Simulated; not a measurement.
# What BLYP and CCSD(T) cost for C2H6ClSi

C2H6ClSi (SMILES [CH2]C[SiH2]Cl) has 10 atoms, and is taken here as neutral and with spin multiplicity 2. A run at the CCSD(T)/def2-TZVPP level (230 basis functions) finished in 3.8 min, on 4 threads of an AMD EPYC 9R45 (Zen 5). Every run below took under five minutes.

Neighbour distances include: Si–Cl 2.07 Å, Si–C 1.88 Å, C–C 1.47 Å, Si–H 1.48 Å. Single points, run with an electronic-structure code. Settings: unrestricted. Hardware for each run: 4 threads of an AMD EPYC 9R45 (Zen 5).

| Method | Basis | Energy (hartree) | Correlation energy (hartree) | Dipole (D) | Wall time | Notes |
| --- | --- | --- | --- | --- | --- | --- |
| BLYP-D4 | def2-TZVPP (230 functions) | −829.52106 | – | – | 1.2 s |  |
| revPBE-D4 | def2-TZVPP (230 functions) | −829.41419 | – | – | 1.2 s |  |
| B97M-V | def2-TZVPP (230 functions) | −829.37159 | – | – | 4.2 s |  |
| r²SCAN-D4 | def2-TZVPP (230 functions) | −829.46060 | – | 1.66 | 2.4 s | also forces |
| BHLYP-D4 | def2-TZVPP (230 functions) | −829.52420 | – | – | 2.0 s |  |
| HSE06-D4 | def2-TZVPP (230 functions) | −829.17585 | – | – | 2.1 s |  |
| PBE0-D4 | def2-TZVPP (230 functions) | −829.19588 | – | – | 2.0 s |  |
| B2PLYP | def2-TZVPP (230 functions) | −829.23189 | – | – | 2.5 s | 12 frozen orbitals |
| MP2 | def2-QZVPP (434 functions) | −828.43748 | −0.68290 | – | 8.5 s | 12 frozen orbitals |
| RPA@PBE | def2-TZVPP (230 functions) | −828.79224 | −1.11316 | – | 2.2 s | 12 frozen orbitals |
| CCSD(T) | def2-TZVPP (230 functions) | −828.44675 | −0.71774 | – | 3.8 min | 12 frozen orbitals |

No ratio to BLYP-D4/def2-TZVPP is drawn for the higher levels, because of different settings or searches for a lower state.

The CCSD(T)/def2-TZVPP run was launched with `dft run in.yaml --threads 4 --pin off --events-out ev --progress --plain --max-ram 10444MiB`.

Times are wall-clock times, each measured once on a shared host, where other jobs can slow it. The times of the program are those of a development build of December 2026. Unless noted, its times include a search for a lower state from other starts. The results hold for the settings shown, and need not be converged.
